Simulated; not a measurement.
# The cost of calculations on C6H5ClN2

C6H5ClN2 (SMILES C=Cc1cnc(Cl)cn1) has 14 atoms, and is taken here as neutral and with spin multiplicity 1. A run at the CCSD(T)/def2-SVP level (155 basis functions) needed 2.5 min, on 2 threads of an Intel Xeon at 2.5 GHz (Skylake/Cascade Lake).

Neighbour distances: C–Cl 1.73 Å, C–N 1.31 to 1.34 Å, C–C 1.34 to 1.46 Å, C–H 1.09 to 1.10 Å. Single points, run with an electronic-structure code. Each run used 2 threads of an Intel Xeon at 2.5 GHz (Skylake/Cascade Lake).

| Method | Basis | Energy (hartree) | Correlation energy (hartree) | Wall time | Notes |
| --- | --- | --- | --- | --- | --- |
| MP2 | def2-TZVPP (360 functions) | −800.13647 | −1.51823 | 78 s | 13 frozen orbitals |
| CCSD(T) | def2-SVP (155 functions) | −799.40880 | −1.32829 | 2.5 min | 13 frozen orbitals |

No cost ratio is given, since the runs differ in settings.

Another geometry was used too. Neighbour distances: C–Cl 1.72 Å, C–N 1.31 to 1.34 Å, C–C 1.33 to 1.45 Å, C–H 1.08 Å. Single point, run with an electronic-structure code. Settings: def2-SVP (155 functions); no search from other starts. r²SCAN-D4 took 7.2 s on 2 threads of an Intel Xeon at 2.5 GHz (Skylake/Cascade Lake). Result: energy −800.70440 hartree, HOMO–LUMO gap 3.59 eV.

The CCSD(T)/def2-SVP run was launched with `dft run input.yaml --threads 2 --pin off --max-ram 5220MiB --events-out events.jsonl --progress --plain --runs-dir runs`.

Times are wall-clock times, each measured once on a shared host, where other jobs can slow it. The times of the program are those of a development build of December 2026. Unless noted, its times include a search for a lower state from other starts. Results belong to these settings; their convergence is not shown here.
